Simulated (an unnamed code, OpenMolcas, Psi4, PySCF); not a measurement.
# Timings for OF2: PBE, CCSD(T) and more

OF2 has 3 atoms, and is taken here with a charge of +1 and with spin multiplicity 2. A run at the CCSD(T)/cc-pVTZ level (90 basis functions) finished in 27 s in the unnamed code, on 1 thread of an Arm Neoverse V2.

Neighbour distances: O–F 1.38 Å. Single points, run with the unnamed code. Settings: unrestricted.

| Method | Basis | Energy (hartree) | Correlation energy (hartree) | Wall time | Hardware | Notes |
| --- | --- | --- | --- | --- | --- | --- |
| PBE | cc-pVTZ (90 functions) | −274.06946 | – | 3.6 s | 1 thread, Arm Neoverse V2 |  |
| revPBE | cc-pVTZ (90 functions) | −274.24317 | – | 3.6 s | 1 thread, Arm Neoverse V2 |  |
| r²SCAN | cc-pVTZ (90 functions) | −274.18970 | – | 7.8 s | 1 thread, Arm Neoverse V2 |  |
| HF | cc-pVTZ (90 functions) | −273.10280 | – | 2.1 s | 1 thread, Arm Neoverse V2 |  |
| B3LYP | cc-pVTZ (90 functions) | −274.28625 | – | 4.8 s | 1 thread, Arm Neoverse V2 |  |
| HSE06 | cc-pVTZ (90 functions) | −274.01083 | – | 5.4 s | 1 thread, Arm Neoverse V2 |  |
| ωB97M-V | cc-pVTZ (90 functions) | −274.21912 | – | 29 s | 1 thread, Arm Neoverse V2 |  |
| PBE-QIDH | cc-pVTZ (90 functions) | −273.95801 | – | 7.5 s | 1 thread, Arm Neoverse V2 | 3 frozen orbitals |
| MP2 | cc-pVTZ (90 functions) | −273.77500 | −0.67220 | 2.4 s | 1 thread, Arm Neoverse V2 | 3 frozen orbitals |
| RPA@PBE | cc-pVTZ (90 functions) | −274.17597 | −1.17746 | 7.8 s | 1 thread, Arm Neoverse V2 | 3 frozen orbitals |
| CCSD(T) | cc-pVTZ (90 functions) | −273.87032 | −0.76752 | 27 s | 1 thread, Arm Neoverse V2 | 3 frozen orbitals |
| CCSDT | STO-3G (15 functions) | −269.61671 | −0.16692 | 0.36 s | 1 thread, Intel Xeon 6975P-C (Granite Rapids) | 3 frozen orbitals |
| CCSDT(Q) | STO-3G (15 functions) | −269.61766 | −0.16787 | 0.58 s | 1 thread, Intel Xeon 6975P-C (Granite Rapids) | 3 frozen orbitals |
| CCSDTQ | STO-3G (15 functions) | −269.61781 | −0.16802 | 65 s | 1 thread, Intel Xeon 6975P-C (Granite Rapids) | 3 frozen orbitals |
| full CI | STO-3G (15 functions) | −269.61780 | – | 0.24 s | 1 thread, Intel Xeon 6975P-C (Granite Rapids) | 3 frozen orbitals |

No ratio to PBE/cc-pVTZ is drawn for the higher levels, because of different hardware or settings or searches for a lower state. ⟨S²⟩ of the unrestricted determinant reaches 1.10, against 0.75 for a pure spin state. MP2/cc-pVTZ gives 88 % of the correlation energy of CCSD(T)/cc-pVTZ. The T1 diagnostic reaches 0.068, so coupled cluster is less dependable here than usual.

The geometry is the same as above. Single points, run with Psi4 1.11. Settings: cc-pVTZ (90 functions); unrestricted. Hardware for each run: 1 thread of an Intel Xeon at 2.5 GHz (Skylake/Cascade Lake).

| Method | Energy (hartree) | Correlation energy (hartree) | Notes |
| --- | --- | --- | --- |
| PBE | −274.06946 | – | also forces |
| r²SCAN | −274.18970 | – |  |
| B3LYP | −274.28625 | – |  |
| DSD-PBEP86 | −273.91043 | – | 3 frozen orbitals; density fitting for correlation |
| MP2 | −273.77500 | −0.67220 | 3 frozen orbitals |
| MP3 | −273.78643 | −0.68362 | 3 frozen orbitals |
| CCSD | −273.83632 | −0.73351 | 3 frozen orbitals |

No ratio to PBE is drawn for the higher levels, since the runs differ in settings. ⟨S²⟩ of the unrestricted determinant reaches 1.10, against 0.75 for a pure spin state. MP2 gives 92 % of the correlation energy of CCSD. The T1 diagnostic reaches 0.095, so coupled cluster is less dependable here than usual. A busy host probably lengthened the runs of MP3 and CCSD.

The geometry is the same as above. Single points, run with PySCF 2.14.0. Settings: cc-pVTZ (90 functions); unrestricted.

| Method | Energy (hartree) | Correlation energy (hartree) | Hardware | Notes |
| --- | --- | --- | --- | --- |
| PBE | −274.06946 | – | 1 thread, Arm Neoverse V1 |  |
| r²SCAN | −274.18970 | – | 1 thread, Arm Neoverse V1 |  |
| HF | −273.10280 | – | 1 thread, Arm Neoverse V2 |  |
| PBE0 | −274.02093 | – | 1 thread, Arm Neoverse V1 |  |
| B2PLYP | −274.13480 | – | 1 thread, AMD EPYC 9R45 (Zen 5) | 3 frozen orbitals |
| CCSD(T) | −273.87032 | −0.76752 | 1 thread, Arm Neoverse V1 | 3 frozen orbitals |

⟨S²⟩ of the unrestricted determinant reaches 1.10, against 0.75 for a pure spin state. The T1 diagnostic reaches 0.067, so coupled cluster is less dependable here than usual.

The geometry is the same as above. Single points, run with OpenMolcas 26.06. Settings: cc-pVTZ (90 functions); unrestricted. Hardware for each run: 1 thread of an AMD EPYC 7R43 (Zen 3).

| Method | Energy (hartree) |
| --- | --- |
| PBE | −274.06946 |
| r²SCAN | −274.18969 |
| HF | −273.10280 |
| B3LYP | −274.28625 |

⟨S²⟩ of the unrestricted determinant reaches 1.10, against 0.75 for a pure spin state.

The CCSD(T)/cc-pVTZ (unnamed code) run was launched with `dft run input.yaml --threads 1 --pin off --max-ram 3480MiB --events-out events.jsonl --progress --plain --runs-dir runs`.

Times are wall-clock times, each measured once on a shared host, where other jobs can slow it. The unnamed code was a development build of December 2026, and later builds may differ in speed. Unless noted, its times include a search for a lower state from other starts. The results hold for the settings shown, and need not be converged.
